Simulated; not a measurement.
# C2H2BN2 at 8 levels of theory: results, times and hardware

C2H2BN2 (SMILES BC#N.[C-]#N) has 7 atoms, and is taken here with a charge of −1 and with spin multiplicity 1. A run at the CCSD(T)/aug-pcseg-1 level (133 basis functions) finished in 47 s, on 1 thread of an Intel Xeon at 2.7 GHz. Every run below took under a minute.

Neighbour distances: C–N 1.15 to 1.17 Å, B–C 1.52 Å, B–H 1.19 Å. No bond of normal length joins CN and CH2BN, which come within 2.80 Å. Single points, run with an electronic-structure code. Settings: aug-pcseg-1 (133 functions). Hardware for each run: 1 thread of an Intel Xeon at 2.7 GHz.

| Method | Energy (hartree) | Correlation energy (hartree) | Wall time | Notes |
| --- | --- | --- | --- | --- |
| PBE | −211.44393 | – | 5.4 s |  |
| HF | −210.42549 | – | 1.5 s |  |
| HSE06-D4 | −211.43404 | – | 5.7 s |  |
| revPBE0-D3(BJ)-ATM | −211.61401 | – | 4.8 s |  |
| B2PLYP | −211.51146 | – | 11 s | 5 frozen orbitals |
| MP2 | −211.08882 | −0.66332 | 7.0 s | 5 frozen orbitals |
| RPA@PBE | −211.41778 | −1.05043 | 17 s | 5 frozen orbitals |
| CCSD(T) | −211.14247 | −0.71697 | 47 s | 5 frozen orbitals |

On like hardware and at like settings, B2PLYP took about 2.3 times as long as revPBE0-D3(BJ)-ATM, and MP2 about 1.4 times. No ratio to revPBE0-D3(BJ)-ATM is drawn for RPA@PBE or CCSD(T), because of different settings or searches for a lower state. MP2 gives 93 % of the correlation energy of CCSD(T).

The CCSD(T) run was launched with `dft run molecule.yaml --threads 1 --pin off --max-ram 2610MiB --events-out events.jsonl --progress --plain --runs-dir runs`.

Each time is the wall time of a single run on a shared host, where other jobs can slow it. The times of the program are those of a development build of December 2026. Unless noted, its times include a search for a lower state from other starts. The results hold for the settings shown, and need not be converged.
